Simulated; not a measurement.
# What HF and r²SCAN cost for GaGeH5OF

GaGeH5OF has 9 atoms, and is taken here with a charge of +1 and with spin multiplicity 1. A run at the r²SCAN-D4/def2-SVP level (117 basis functions) finished in 1.1 s, on 2 threads of an Intel Xeon 6975P-C (Granite Rapids). Every run below took under ten seconds.

Neighbour distances include: Ga–F 1.91 Å, Ge–O 2.16 Å, Ge–H 1.62 Å, Ga–H 1.54 Å. No bond of normal length joins GaH2F and GeH3O, which come within 2.29 Å. Single points, run with an electronic-structure code. Hardware for each run: 2 threads of an Intel Xeon 6975P-C (Granite Rapids).
- r²SCAN-D4 (def2-SVP, 117 functions; no search from other starts): 1.1 s; energy −4178.96074 hartree, HOMO–LUMO gap 4.25 eV
- HF (STO-3G, 51 functions): 0.26 s; energy −4127.22500 hartree

No cost ratio is given, since the runs differ in settings.

The r²SCAN-D4/def2-SVP run was launched with `dft run input.yaml --threads 2 --pin off --max-ram 4350MiB --events-out events.jsonl --progress --plain --runs-dir runs`.

Each time is the wall time of a single run on a host shared with other jobs, which makes it rough. The program was a development build of December 2026, and later builds may differ in speed. Unless noted, its times include a search for a lower state from other starts. Results belong to these settings; their convergence is not shown here.
